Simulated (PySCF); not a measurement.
# Timings for CH5AlClN: PBE and PBE0

CH5AlClN has 9 atoms, and is taken here as neutral and with spin multiplicity 1. An NMR calculation at the PBE0/pcSseg-1 level (107 basis functions) needed 15 s in PySCF, on 1 thread of an Intel Xeon Platinum 8375C (Ice Lake). Every run below took under a minute.

Neighbour distances include: Al–Cl 2.08 Å, Al–N 2.38 Å, C–N 1.46 Å, N–H 1.02 Å. NMR calculations, run with PySCF 2.14.0 (with in-house routines). Settings: density fitting. Each one ran with 1 thread of an Intel Xeon Platinum 8375C (Ice Lake).
- PBE (def2-TZVP, 166 functions): 31 s; mean C shielding 156.7 ppm, mean H shielding 29.81 ppm, HOMO–LUMO gap 2.91 eV
- PBE0 (pcSseg-1, 107 functions; also field gradients and a triplet excitation): 15 s; mean C shielding 158.3 ppm, mean H shielding 29.60 ppm, HOMO–LUMO gap 4.48 eV

No cost ratio is given, since the runs differ in settings.

Times are wall-clock times, each measured once on a host shared with other jobs, which makes it rough. The results hold for the settings shown, and need not be converged.
